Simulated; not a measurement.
# Timings for Ag3H3: PBE, CCSD(T) and more

Ag3H3 has 6 atoms, and is taken here with a charge of +1 and with spin multiplicity 2. A run at the CCSD(T)/def2-SVP level (108 basis functions) finished in 2.2 min, on 4 threads of an Arm Neoverse V2, building on an earlier run. Every run below took under five minutes.

Neighbour distances: Ag–Ag 2.76 to 3.61 Å, Ag–H 1.78 to 1.84 Å. Single points, computed with an electronic-structure code. Settings: unrestricted; no search from other starts; core potential; started from an earlier run. Each one ran with 4 threads of an Arm Neoverse V2.

| Method | Basis | Energy (hartree) | Correlation energy (hartree) | Wall time | Notes |
| --- | --- | --- | --- | --- | --- |
| LDA | def2-TZVP (138 functions) | −441.70389 | – | 1.2 s |  |
| PBE-D4 | def2-TZVP (138 functions) | −442.53722 | – | 3.1 s | also forces |
| r²SCAN-D4 | def2-TZVP (138 functions) | −442.65006 | – | 6.5 s |  |
| CAM-B3LYP-D4 | def2-TZVP (138 functions) | −442.38759 | – | 4.1 s |  |
| PBE0-D4 | def2-TZVP (138 functions) | −442.47700 | – | 3.6 s |  |
| CCSD(T) | def2-SVP (108 functions) | −440.77397 | −1.07289 | 2.2 min | no frozen orbitals |

No ratio to PBE-D4/def2-TZVP is drawn for the higher levels, since the runs differ in settings.

The CCSD(T)/def2-SVP run was launched with `dft run in.yaml --threads 4 --pin off --events-out ev --progress --plain --max-ram 3916MiB`.

Each time is the wall time of a single run on a shared host, where other jobs can slow it. The program was a development build of December 2026, and later builds may differ in speed. The results hold for the settings shown, and need not be converged.
